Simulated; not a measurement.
Timings for Na3Sn5: PBE, RPA@PBE and more

Na3Sn5 has 8 atoms, and is taken here with a charge of −1 and with spin multiplicity 1. A run at the RPA@PBE/def2-SVPD level (214 basis functions) needed 23 s, on 4 threads of an Arm Neoverse V1, building on an earlier run. Every run below took under a minute.

Neighbour distances: Sn–Sn 2.92 to 3.22 Å, Na–Sn 3.26 to 3.53 Å, Na–Na 3.46 to 3.52 Å. Single points, run with an electronic-structure code. Settings: no search from other starts; core potential; started from an earlier run. Each run used 4 threads of an Arm Neoverse V1.

Method      Basis                      Energy (hartree)  Correlation energy (hartree)  HOMO–LUMO gap (eV)  Wall time  Notes
PBE-D4      def2-SVP (175 functions)   −1558.20136       –                             0.95                6.0 s      also forces
revPBE-D4   def2-SVP (175 functions)   −1558.65961       –                             0.96                5.5 s
r²SCAN-D4   def2-SVP (175 functions)   −1558.84223       –                             0.99                15 s
PBE0-D4     def2-SVP (175 functions)   −1558.27332       –                             1.83                14 s
r²SCANh-D4  def2-SVP (175 functions)   −1558.77720       –                             1.32                20 s
B2PLYP      def2-SVP (175 functions)   −1556.78750       –                             –                   20 s       23 frozen orbitals
MP2         def2-SVPD (214 functions)  −1553.00578       −0.64539                      –                   19 s       23 frozen orbitals
RPA@PBE     def2-SVPD (214 functions)  −1553.26126       −0.97679                      –                   23 s       23 frozen orbitals

No ratio to PBE-D4/def2-SVP is drawn for the higher levels, since the runs differ in settings.

The RPA@PBE/def2-SVPD run was launched with:
    dft run in.yaml --threads 4 --pin off --events-out ev --progress --plain --max-ram 4787MiB

Times are wall-clock times, each measured once on a host shared with other jobs, which makes it rough. The program was a development build of December 2026, and later builds may differ in speed. Results belong to these settings; their convergence is not shown here.
